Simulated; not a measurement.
# The cost of calculations on Ta3Rh

The system is a crystal of composition Ta3Rh. A run at the r²SCAN level (4 atoms, 10×10×14 k mesh) finished in 2.8 min, on 1 thread of an Intel Xeon Platinum 8375C (Ice Lake). Every run below took under five minutes.

Cell: 4 atoms, space group P4/mmm, edges of 4.542, 4.542 and 3.308 Å, angles of 90°, 17.06 Å³ per atom. Single points with forces, stress, bands on a path, DOS, Bader charges, populations and fields on a grid, computed with an electronic-structure code. Settings: a 10×10×14 k mesh; no spin polarisation. Each one ran with 1 thread of an Intel Xeon Platinum 8375C (Ice Lake).
- PBE (plane waves to 420 eV with PAW): 88 s; no gap, pressure 0.0 GPa
- r²SCAN (plane waves to 500 eV with PAW): 2.8 min; no gap, pressure −3.8 GPa

No cost ratio is given, since the runs differ in settings.

The r²SCAN run was launched with `dft run input.yaml --threads 1 --pin off --max-ram 2560MiB --backend cpu --events-out ev --progress --plain --runs-dir out`.

Times are wall-clock times, each measured once on a shared host, where other jobs can slow it. The times of the program are those of a development build of December 2026. The results hold for the settings shown, and need not be converged.
